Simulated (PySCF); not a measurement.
# The cost of calculations on C6H9NO

C6H9NO (SMILES OCCn1cccc1) has 17 atoms, and is taken here as neutral and with spin multiplicity 1. A TDDFT calculation at the PBE0/def2-SVPD level (235 basis functions) finished in 64 s in PySCF, on 1 thread of an Arm Neoverse N1. Every run below took under five minutes.

Neighbour distances include: C–O 1.40 Å, C–N 1.36 to 1.43 Å, C–C 1.37 to 1.54 Å, O–H 0.96 Å. TDDFT calculations with polarisability, run with PySCF 2.14.0 (with in-house routines). Settings: density fitting. Each one ran with 1 thread of an Arm Neoverse N1.
- OPBE (6-311G**, 198 functions; 3 singlets and 5 triplets; Tamm–Dancoff): 59 s; lowest singlet excitation 5.18 eV, HOMO–LUMO gap 4.98 eV
- PBE0 (def2-SVPD, 235 functions; 6 singlets and 2 triplets): 64 s; lowest singlet excitation 5.42 eV, HOMO–LUMO gap 6.31 eV

No cost ratio is given, since the runs differ in settings.

Times are wall-clock times, each measured once on a host shared with other jobs, which makes it rough. Results belong to these settings; their convergence is not shown here.
